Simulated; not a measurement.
# C2H5Si at 6 levels of theory: results, times and hardware

C2H5Si has 8 atoms, and is taken here with a charge of −1 and with spin multiplicity 1. A run at the CCSD(T)/def2-TZVPPD level (207 basis functions) needed 44 s, on 2 threads of an Arm Neoverse V2. Every run below took under a minute.

Neighbour distances: Si–C 1.84 Å, C–C 1.36 Å, Si–H 1.49 to 1.52 Å, C–H 1.11 to 1.12 Å. Single points, run with an electronic-structure code. Settings: def2-TZVPPD (207 functions). Each one ran with 2 threads of an Arm Neoverse V2.

| Method | Energy (hartree) | Correlation energy (hartree) | HOMO–LUMO gap (eV) | Wall time | Notes |
| --- | --- | --- | --- | --- | --- |
| PBE-D4 | −368.41373 | – | – | 1.8 s |  |
| r²SCAN-D4 | −368.59218 | – | – | 4.0 s |  |
| B3LYP-D4 | −368.71333 | – | – | 2.8 s |  |
| PBE0-D4 | −368.44890 | – | 3.77 | 2.8 s |  |
| ωB97M-V | −368.60291 | – | – | 8.5 s |  |
| CCSD(T) | −368.04720 | −0.52979 | – | 44 s | 7 frozen orbitals |

On like hardware and at like settings, r²SCAN-D4 took about 2.2 times as long as PBE-D4, ωB97M-V about 4.7 times and CCSD(T) about 24 times. The highest filled level lies above zero in at least one run, where the extra charge is then held only by the finite basis.

The CCSD(T) run was launched with `dft run in.yaml --threads 2 --pin off --events-out ev --progress --plain --max-ram 4352MiB`.

Times are wall-clock times, each measured once on a shared host, where other jobs can slow it. The times of the program are those of a development build of December 2026. Unless noted, its times include a search for a lower state from other starts. Results belong to these settings; their convergence is not shown here.
